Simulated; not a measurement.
# The cost of calculations on Na2Br2

Na2Br2 has 4 atoms, and is taken here as neutral and with spin multiplicity 1. A run at the CCSD(T)/def2-TZVPP level (160 basis functions) took 30 s, on 4 threads of an Intel Xeon Platinum 8581C (Emerald Rapids), building on an earlier run.

Neighbour distances: Na–Br 2.69 Å, Na–Na 3.29 Å. Single points, run with an electronic-structure code. Settings: no search from other starts. Each one ran with 4 threads of an Intel Xeon Platinum 8581C (Emerald Rapids).

| Method | Basis | Energy (hartree) | Correlation energy (hartree) | HOMO–LUMO gap (eV) | Dipole (D) | Wall time | Notes |
| --- | --- | --- | --- | --- | --- | --- | --- |
| BLYP-D4 | def2-TZVP (160 functions) | −5473.17028 | – | 3.99 | – | 1.1 s | started from an earlier run |
| PBE-D4 | def2-TZVP (160 functions) | −5472.10775 | – | 4.19 | – | 1.1 s | started from an earlier run |
| B97M-V | def2-TZVP (160 functions) | −5472.11274 | – | 4.68 | – | 4.2 s | started from an earlier run |
| r²SCAN-D4 | def2-TZVP (160 functions) | −5473.03227 | – | 5.14 | 0.01 | 2.4 s | started from an earlier run; also forces |
| HF | 6-31G (80 functions) | −5468.02803 | – | 10.11 | – | 0.50 s |  |
| PBE0-D4 | def2-TZVP (160 functions) | −5472.32119 | – | 5.98 | – | 2.3 s | started from an earlier run |
| ωB97M-V | def2-TZVP (160 functions) | −5472.80355 | – | 8.84 | – | 5.5 s | started from an earlier run |
| ωB97X-V | def2-TZVP (160 functions) | −5472.57952 | – | 9.53 | – | 4.2 s | started from an earlier run |
| B2PLYP | def2-TZVP (160 functions) | −5472.21635 | – | – | – | 3.0 s | 20 frozen orbitals; started from an earlier run |
| MP2 | def2-TZVP (160 functions) | −5469.67218 | −0.89681 | – | – | 1.5 s | 20 frozen orbitals; started from an earlier run |
| RPA@PBE | def2-TZVP (160 functions) | −5470.06371 | −1.32458 | – | – | 2.1 s | 20 frozen orbitals; started from an earlier run |
| CCSD(T) | def2-TZVPP (160 functions) | −5469.71550 | −0.94013 | – | – | 30 s | 20 frozen orbitals; started from an earlier run |

No ratio to PBE-D4/def2-TZVP is drawn for the higher levels, because of different settings or a start from an earlier run.

Neighbour distances at the start: Na–Br 2.70 Å, Na–Na 3.29 Å. Geometry optimisations, run with an electronic-structure code.

| Method | Basis | Energy (hartree) | Wall time | Hardware | Notes |
| --- | --- | --- | --- | --- | --- |
| PBE-D4 | def2-SVP (94 functions) | −5471.36405 | 5.9 s | 2 threads, Intel Xeon Platinum 8375C (Ice Lake) |  |
| r²SCAN-D4 | def2-TZVPP (160 functions) | −5473.03227 | 38 s | 4 threads, AMD EPYC (Zen 3) |  |
| PBE0-D4 | def2-TZVPP (160 functions) | −5472.32120 | 26 s | 2 threads, Intel Xeon Platinum 8375C (Ice Lake) |  |
| B2PLYP | def2-TZVPP (160 functions) | −5472.21636 | 41 s | 4 threads, Arm Neoverse V2 | 20 frozen orbitals |

No ratio to PBE-D4/def2-SVP is drawn for r²SCAN-D4/def2-TZVPP, PBE0-D4/def2-TZVPP or B2PLYP/def2-TZVPP, since the runs differ in hardware or settings.

The CCSD(T)/def2-TZVPP run was launched with `dft run in.yaml --threads 4 --pin off --events-out ev --progress --plain --max-ram 3916MiB`.

Times are wall-clock times, each measured once on a host shared with other jobs, which makes it rough. The program was a development build of December 2026, and later builds may differ in speed. Unless noted, its times include a search for a lower state from other starts. The results hold for the settings shown, and need not be converged.
